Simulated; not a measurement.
# HgS at 2 levels of theory: results, times and hardware

The system is a crystal of composition HgS. A run at the r²SCAN level (6 atoms, 12×12×4 k mesh) took 21 s, on 4 threads of an Arm Neoverse V2. Every run below took under five minutes.

Cell: 6 atoms, space group P3_121, edges of 3.891, 3.891 and 9.586 Å, angles of 90°, 90° and 120°, 20.94 Å³ per atom. Single points with forces, stress and bands on a path, computed with an electronic-structure code. Settings: a 12×12×4 k mesh; no spin polarisation. Hardware for each run: 4 threads of an Arm Neoverse V2.
- PBE (plane waves to 420 eV with PAW): 13 s; no gap, pressure 3.2 GPa, largest force 0.029 eV/Å
- r²SCAN (plane waves to 500 eV with PAW; also fields on a grid): 21 s; no gap, pressure 1.4 GPa, largest force 0.011 eV/Å

No cost ratio is given, since the runs differ in settings.

Starting cell: 6 atoms, space group P3_121, edges of 4.285, 4.285 and 9.520 Å, angles of 90°, 90° and 120°, 25.23 Å³ per atom. Relaxation of cell and atoms, run with an electronic-structure code. Settings: plane waves to 500 eV with PAW; a 6×6×2 k mesh; no spin polarisation. r²SCAN took 1.8 min on 1 thread of an Intel Xeon Platinum 8259CL (Cascade Lake). Result: relaxed volume 25.37 Å³/atom, gap 1.96 eV.

The r²SCAN (single point) run was launched with `dft run input.yaml --threads 4 --pin off --max-ram 7372MiB --backend cpu --events-out ev --progress --plain --runs-dir out`.

Times are wall-clock times, each measured once on a host shared with other jobs, which makes it rough. The times of the program are those of a development build of December 2026. Gaps are read on the k mesh, which can miss the band edges. Results belong to these settings; their convergence is not shown here.
